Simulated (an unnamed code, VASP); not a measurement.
AuSnP at 2 levels of theory: results, times and hardware

The system is a crystal of composition AuSnP. A relaxation of cell and atoms at the r²SCAN+rVV10 level (6 atoms, 6×6×4 k mesh) finished in 3.2 min in the unnamed code, on 2 threads of an Intel Xeon Platinum 8488C (Sapphire Rapids).

Starting cell: 6 atoms, space group Pmmn, edges of 3.552, 3.843 and 9.265 Å, angles of 90°, 21.08 Å³ per atom. Relaxation of cell and atoms, computed with the unnamed code. Further output: fields on a grid. Settings: plane waves to 500 eV with PAW; a 6×6×4 k mesh; no spin polarisation. r²SCAN+rVV10 took 3.2 min on 2 threads of an Intel Xeon Platinum 8488C (Sapphire Rapids). Result: relaxed volume 21.40 Å³/atom, no gap.

The cell is the same as at the start above. Single point with forces and stress, run with VASP 6.6.1. Settings: plane waves to 500 eV with PAW (Au, P, Sn_d); a 6×6×2 k mesh; no spin polarisation; PBEsol with 1 MPI rank on an Intel Xeon. Result: no gap, pressure 0.0 GPa, largest force 0.009 eV/Å.

The r²SCAN+rVV10 run was launched with:
    dft run input.yaml --threads 2 --pin off --max-ram 2211MiB --backend cpu --events-out ev --progress --plain --runs-dir out

Each time is the wall time of a single run on a shared host, where other jobs can slow it. The unnamed code was a development build of December 2026, and later builds may differ in speed. Results belong to these settings; their convergence is not shown here.
